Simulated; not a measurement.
# What PBE and CCSD(T) cost for C2H6BFN2

C2H6BFN2 (SMILES BN(C=N)CF) has 12 atoms, and is taken here as neutral and with spin multiplicity 1. A run at the CCSD(T)/def2-TZVPP level (270 basis functions) took 90 s, on 4 threads of an AMD EPYC 9R45 (Zen 5). Every run below took under five minutes.

Neighbour distances include: C–F 1.38 Å, C–N 1.26 to 1.43 Å, B–N 1.41 Å, N–H 1.02 Å. Single points, computed with an electronic-structure code. Hardware for each run: 4 threads of an AMD EPYC 9R45 (Zen 5).

| Method | Basis | Energy (hartree) | Correlation energy (hartree) | HOMO–LUMO gap (eV) | Dipole (D) | Wall time | Notes |
| --- | --- | --- | --- | --- | --- | --- | --- |
| PBE-D4 | def2-TZVPP (270 functions) | −313.78859 | – | 4.50 | 2.27 | 1.4 s | also forces |
| r²SCAN-D4 | def2-TZVPP (270 functions) | −313.98691 | – | 5.13 | 2.41 | 1.9 s | also forces |
| B3LYP-D4 | def2-TZVPP (270 functions) | −314.17808 | – | 6.55 | 2.47 | 2.1 s | also forces |
| PBE0-D4 | def2-TZVPP (270 functions) | −313.80538 | – | 7.04 | – | 1.4 s |  |
| ωB97X-V | def2-TZVPP (270 functions) | −314.05718 | – | 11.68 | – | 3.2 s |  |
| B2PLYP | def2-TZVPP (270 functions) | −313.91927 | – | – | – | 2.8 s | 6 frozen orbitals |
| MP2 | def2-QZVPP (522 functions) | −313.56691 | −1.16458 | – | – | 11 s | 6 frozen orbitals |
| CCSD(T) | def2-TZVPP (270 functions) | −313.55240 | −1.16420 | – | – | 90 s | 6 frozen orbitals |

At the same numerical settings on the same kind of machine, r²SCAN-D4/def2-TZVPP took about 1.4 times as long as PBE-D4/def2-TZVPP, and B3LYP-D4/def2-TZVPP about 1.6 times. No ratio to PBE-D4/def2-TZVPP is drawn for the other higher levels, since the runs differ in settings.

The CCSD(T)/def2-TZVPP run was launched with `dft run in.yaml --threads 4 --pin off --events-out ev --progress --plain --max-ram 10444MiB`.

Each time is the wall time of a single run on a shared host, where other jobs can slow it. The times of the program are those of a development build of December 2026. Unless noted, its times include a search for a lower state from other starts. Results belong to these settings; their convergence is not shown here.
